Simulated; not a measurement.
# The cost of calculations on C3H7FO2S

C3H7FO2S (SMILES O=[SH](=O)CCCF) has 14 atoms, and is taken here as neutral and with spin multiplicity 1. A run at the CCSD(T)/def2-SVP level (137 basis functions) took 26 s, on 4 threads of an Arm Neoverse V1.

Neighbour distances include: S–O 1.48 Å, C–S 1.82 Å, C–F 1.40 Å, C–C 1.52 to 1.53 Å. Single points, run with an electronic-structure code. Hardware for each run: 4 threads of an Arm Neoverse V1.
- MP2 (def2-TZVPP, 326 functions; 11 frozen orbitals): 7.8 s; energy −765.91749 hartree, correlation energy −1.43858 hartree
- CCSD(T) (def2-SVP, 137 functions; 11 frozen orbitals): 26 s; energy −765.05523 hartree, correlation energy −1.21192 hartree

No cost ratio is given, since the runs differ in settings.

Another geometry was used too. Neighbour distances include: S–O 1.43 Å, C–S 1.81 Å, C–F 1.38 Å, C–C 1.52 Å. Single point, computed with an electronic-structure code. Settings: def2-SVP (137 functions); no search from other starts. r²SCAN-D4 took 1.9 s on 4 threads of an Arm Neoverse V1. Result: energy −766.31008 hartree.

The CCSD(T)/def2-SVP run was launched with `dft run input.yaml --threads 4 --pin off --max-ram 7830MiB --events-out events.jsonl --progress --plain --runs-dir runs`.

Times are wall-clock times, each measured once on a host shared with other jobs, which makes it rough. The times of the program are those of a development build of December 2026. Unless noted, its times include a search for a lower state from other starts. Results belong to these settings; their convergence is not shown here.
